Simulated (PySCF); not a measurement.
# C6H8O2 at 2 levels of theory: results, times and hardware

C6H8O2 (SMILES CC(C)C#CC(=O)O) has 16 atoms, and is taken here as neutral and with spin multiplicity 1. An NMR calculation at the PBE0/aug-cc-pVDZ level (256 basis functions) took 65 s in PySCF, on 1 thread of an Arm Neoverse N1. Every run below took under five minutes.

Neighbour distances: C–O 1.20 to 1.34 Å, C–C 1.20 to 1.53 Å, O–H 0.97 Å, C–H 1.09 to 1.10 Å. NMR calculations, run with PySCF 2.14.0 (with in-house routines). Settings: density fitting. Each run used 1 thread of an Arm Neoverse N1.

| Method | Basis | Mean C shielding (ppm) | Mean H shielding (ppm) | HOMO–LUMO gap (eV) | Wall time | Notes |
| --- | --- | --- | --- | --- | --- | --- |
| BP86 | def2-SVP (152 functions) | 128.5 | 29.62 | 4.42 | 27 s | continuum solvent, acetone; also field gradients and a triplet excitation |
| PBE0 | aug-cc-pVDZ (256 functions) | 131.7 | 29.52 | 6.70 | 65 s | continuum solvent, methanol |

No ratio is drawn from the two times, since the runs differ in settings.

Each time is the wall time of a single run on a host shared with other jobs, which makes it rough. Results belong to these settings; their convergence is not shown here.
